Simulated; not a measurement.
# The cost of calculations on Pt3Ni

The system is a crystal of composition Pt3Ni. A run at the r²SCAN level (4 atoms, 16×16×6 k mesh) needed 3.1 min, on 1 thread of an AMD EPYC 9R45 (Zen 5).

Cell: 4 atoms, space group P4/mmm, edges of 2.767, 2.767 and 7.599 Å, angles of 90°, 14.54 Å³ per atom. Single points with forces, stress, bands on a path, DOS, Bader charges and populations, run with an electronic-structure code. Settings: a 16×16×6 k mesh; spin-polarised. Each one ran with 1 thread of an AMD EPYC 9R45 (Zen 5).
- LDA (plane waves to 420 eV with PAW; also fields on a grid): 89 s; no gap, pressure −16.0 GPa, largest force 0.020 eV/Å, net moment 1.37 μB
- PBE (plane waves to 420 eV with PAW; started from an earlier run): 60 s; no gap, pressure 0.0 GPa, largest force 0.003 eV/Å, net moment 1.74 μB
- r²SCAN (plane waves to 500 eV with PAW; also fields on a grid): 3.1 min; no gap, pressure −5.1 GPa, largest force 0.094 eV/Å, net moment 2.09 μB

No ratio to PBE is drawn for r²SCAN, since the runs differ in settings.

The r²SCAN run was launched with `dft run input.yaml --threads 1 --pin off --max-ram 2560MiB --backend cpu --events-out ev --progress --plain --runs-dir out`.

Each time is the wall time of a single run on a shared host, where other jobs can slow it. The program was a development build of December 2026, and later builds may differ in speed. With spin, its times can include a search for a lower state. Some runs may not have reached the lowest state. Results belong to these settings; their convergence is not shown here.
